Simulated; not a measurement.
# Timings for BeH2: BHLYP and PBE0

BeH2 has 3 atoms, and is taken here as neutral and with spin multiplicity 1. A run at the PBE0-D4/aug-cc-pVTZ level (92 basis functions) took 0.62 s, on 1 thread of an Arm Neoverse V2. Every run below took under ten seconds.

Neighbour distances: H–H 0.59 Å. No bond of normal length joins Be and H2, which come within 2.36 Å. Single points with forces, run with an electronic-structure code. Settings: aug-cc-pVTZ (92 functions).

| Method | Energy (hartree) | Dipole (D) | Wall time | Hardware |
| --- | --- | --- | --- | --- |
| BHLYP-D4 | −15.80404 | 1.00 | 0.90 s | 1 thread, Arm Neoverse V1 |
| PBE0-D4 | −15.77465 | 0.99 | 0.62 s | 1 thread, Arm Neoverse V2 |

No ratio is drawn from the two times, since the runs differ in hardware.

The PBE0-D4 run was launched with `dft run input.yaml --threads 1 --pin off --max-ram 2560MiB --backend cpu --events-out ev --progress --plain --runs-dir out`.

Each time is the wall time of a single run on a shared host, where other jobs can slow it. The program was a development build of December 2026, and later builds may differ in speed. Unless noted, its times include a search for a lower state from other starts. Results belong to these settings; their convergence is not shown here.
